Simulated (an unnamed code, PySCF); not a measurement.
# How long does CCSD(T) take for C4H2F3NSe?

C4H2F3NSe (SMILES FC(F)(F)c1ccn[se]1) has 11 atoms, and is taken here as neutral and with spin multiplicity 1. A run at the CCSD(T)/def2-SVP level (154 basis functions) needed 56 s in the unnamed code, on 4 threads of an Arm Neoverse V2.

Neighbour distances include: N–Se 1.81 Å, C–Se 1.86 Å, C–F 1.34 to 1.35 Å, C–N 1.31 Å. Single points, computed with the unnamed code. Each run used 4 threads of an Arm Neoverse V2.
- MP2 (def2-TZVPP, 324 functions; 17 frozen orbitals): 10 s; energy −2907.26712 hartree, correlation energy −1.84119 hartree
- CCSD(T) (def2-SVP, 154 functions; 17 frozen orbitals): 56 s; energy −2906.04716 hartree, correlation energy −1.53359 hartree

No ratio is drawn from the two times, since the runs differ in settings.

Another geometry was used too. Neighbour distances include: N–Se 1.77 Å, C–Se 1.85 Å, C–F 1.34 to 1.35 Å, C–N 1.30 Å. TDDFT calculation with polarisability, run with PySCF 2.14.0 (with in-house routines). Settings: def2-SVPD (226 functions); density fitting; PBE0 (6 singlets and 2 triplets). Result: lowest singlet excitation 4.95 eV, HOMO–LUMO gap 5.85 eV.

Another geometry was used too. Neighbour distances include: N–Se 1.77 Å, C–Se 1.85 Å, C–F 1.34 Å, C–N 1.30 Å. Single point, run with the unnamed code. Settings: def2-SVP (154 functions); no search from other starts. r²SCAN-D4 took 1.9 s on 4 threads of an Arm Neoverse V2. Result: energy −2908.52830 hartree.

The CCSD(T)/def2-SVP run was launched with `dft run input.yaml --threads 4 --pin off --max-ram 7830MiB --events-out events.jsonl --progress --plain --runs-dir runs`.

Each time is the wall time of a single run on a shared host, where other jobs can slow it. The times of the unnamed code are those of a development build of December 2026. Unless noted, its times include a search for a lower state from other starts. Results belong to these settings; their convergence is not shown here.
